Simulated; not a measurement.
The cost of calculations on Si3H4ClF

Si3H4ClF (SMILES F[SiH]=[Si]([SiH3])Cl) has 9 atoms, and is taken here as neutral and with spin multiplicity 1. A run at the r²SCAN-D4/def2-SVP level (106 basis functions) finished in 1.9 s, on 1 thread of an Intel Xeon 6975P-C (Granite Rapids).

Neighbour distances: Si–Cl 2.14 Å, Si–Si 2.25 to 2.35 Å, Si–F 1.62 Å, Si–H 1.47 to 1.48 Å. Single points, computed with an electronic-structure code. Each one ran with 1 thread of an Intel Xeon 6975P-C (Granite Rapids).

Method     Basis                     Energy (hartree)  HOMO–LUMO gap (eV)  Wall time  Notes
r²SCAN-D4  def2-SVP (106 functions)  −1430.29981       2.03                1.9 s      no search from other starts
HF         STO-3G (45 functions)     −1411.74298       –                   0.22 s

No ratio is drawn from the two times, since the runs differ in settings.

The r²SCAN-D4/def2-SVP run was launched with:
    dft run input.yaml --threads 1 --pin off --max-ram 2610MiB --events-out events.jsonl --progress --plain --runs-dir runs

Each time is the wall time of a single run on a host shared with other jobs, which makes it rough. The times of the program are those of a development build of December 2026. Unless noted, its times include a search for a lower state from other starts. Results belong to these settings; their convergence is not shown here.
